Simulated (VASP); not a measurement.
# Timings for LaSeI: PBE and r²SCAN

The system is a slab of composition LaSeI. A run at the r²SCAN level (3 atoms, 6×6×1 k mesh) finished in 16 min in VASP, with 1 MPI rank on an AMD EPYC (Zen 3).

Cell: 3 atoms, edges of 4.508, 4.508 and 32.000 Å, angles of 90°, 90° and 120°. Single points with forces and stress, computed with VASP 6.6.1. Settings: a 6×6×1 k mesh; no spin polarisation.

| Method | Basis | Gap (eV) | Largest force (eV/Å) | Wall time | Hardware | Notes |
| --- | --- | --- | --- | --- | --- | --- |
| PBE-D3(BJ) | PAW (I, La, Se), 520 eV | 3.11 | 0.007 | 6.7 min | 1 MPI rank, Intel Xeon Platinum 8488C (Sapphire Rapids) | also fields on a grid |
| r²SCAN | PAW (I, La, Se), 440 eV | 3.53 | 0.064 | 16 min | 1 MPI rank, AMD EPYC (Zen 3) |  |

No cost ratio is given, since the runs differ in hardware and settings. The time of r²SCAN includes a first step with PBE, which took 3.3 min.

Each step of the r²SCAN run was launched with `mpirun -np 1 vasp_std > vasp.out`.

Each time is the wall time of a single run on a shared host, where other jobs can slow it. Gaps lie between the cell's highest filled and lowest empty level on the k mesh. The results hold for the settings shown, and need not be converged.
